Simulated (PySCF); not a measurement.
# C4H2Pb: results and run times by method

C4H2Pb has 7 atoms, and is taken here as neutral and with spin multiplicity 1. A run at the B3LYP level (92 basis functions) took 8.6 s in PySCF, on 2 threads of an AMD EPYC (Zen 3), building on an earlier run.

Neighbour distances: Pb–C 2.25 Å, C–C 1.23 Å, C–H 1.08 Å. Single points with forces, run with PySCF 2.14.0. Settings: Pb def2-SVP with ECP60, C def2-SVP, H def2-SVP (92 functions); density fitting; started from an earlier run. Each run used 2 threads of an AMD EPYC (Zen 3).
- M06-L: 14 s; energy −346.32099 hartree, HOMO–LUMO gap 3.07 eV, dipole 2.17 D
- B3LYP: 8.6 s; energy −346.29114 hartree, HOMO–LUMO gap 3.97 eV, dipole 1.84 D
- PBE0: 8.7 s; energy −346.02302 hartree, HOMO–LUMO gap 4.44 eV, dipole 1.89 D
- TPSSh: 13 s; energy −346.17405 hartree, HOMO–LUMO gap 3.49 eV, dipole 1.84 D

No ratio to M06-L is drawn for B3LYP, PBE0 or TPSSh, because of a start from an earlier run.

The B3LYP run was launched with `OMP_NUM_THREADS=2 python run.py`.

Each time is the wall time of a single run on a host shared with other jobs, which makes it rough. Results belong to these settings; their convergence is not shown here.
